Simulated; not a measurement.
The cost of calculations on InSiN2H7O

InSiN2H7O has 12 atoms, and is taken here as neutral and with spin multiplicity 3, which need not be its ground state. A run at the PBE0/def2-SVPD level (175 basis functions) finished in 17 s, on 2 threads of an Intel Xeon 6975P-C (Granite Rapids). Every run below took under a minute.

Neighbour distances include: In–Si 2.93 Å, In–O 2.12 Å, In–N 2.37 Å, Si–O 1.61 Å. Single point, computed with an electronic-structure code. Settings: def2-SVPD (175 functions); unrestricted; core potential. PBE0 took 17 s on 2 threads of an Intel Xeon 6975P-C (Granite Rapids). Result: energy −667.92523 hartree.

Another geometry was used too. Neighbour distances include: In–Si 2.85 Å, In–O 2.13 Å, In–N 2.29 Å, Si–O 1.58 Å. Single point, computed with an electronic-structure code. Settings: def2-SVP (121 functions); unrestricted; no search from other starts; core potential. r²SCAN-D4 took 3.0 s on 2 threads of an Intel Xeon 6975P-C (Granite Rapids). Result: energy −668.18032 hartree.

The PBE0/def2-SVPD run was launched with:
    dft run input.yaml --threads 2 --pin off --max-ram 5220MiB --events-out events.jsonl --progress --plain --runs-dir runs

Times are wall-clock times, each measured once on a shared host, where other jobs can slow it. The times of the program are those of a development build of December 2026. Unless noted, its times include a search for a lower state from other starts. The results hold for the settings shown, and need not be converged.
